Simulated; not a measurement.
# InSiH3OBrCl at 2 levels of theory: results, times and hardware

InSiH3OBrCl has 8 atoms, and is taken here as neutral and with spin multiplicity 1. A run at the r²SCAN-D4/def2-SVP level (123 basis functions) took 3.0 s, on 2 threads of an Intel Xeon Platinum 8259CL (Cascade Lake). Every run below took under ten seconds.

Neighbour distances include: In–Br 3.10 Å, In–Cl 2.97 Å, In–O 2.36 Å, Si–Cl 2.22 Å. Single points, computed with an electronic-structure code. Hardware for each run: 2 threads of an Intel Xeon Platinum 8259CL (Cascade Lake).

| Method | Basis | Energy (hartree) | Wall time | Notes |
| --- | --- | --- | --- | --- |
| r²SCAN-D4 | def2-SVP (123 functions) | −3590.50829 | 3.0 s | no search from other starts; core potential |
| HF | STO-3G (71 functions) | −9043.34185 | 1.4 s |  |

No cost ratio is given, since the runs differ in settings.

The r²SCAN-D4/def2-SVP run was launched with `dft run input.yaml --threads 2 --pin off --max-ram 4350MiB --events-out events.jsonl --progress --plain --runs-dir runs`.

Each time is the wall time of a single run on a host shared with other jobs, which makes it rough. The program was a development build of December 2026, and later builds may differ in speed. Unless noted, its times include a search for a lower state from other starts. The results hold for the settings shown, and need not be converged.
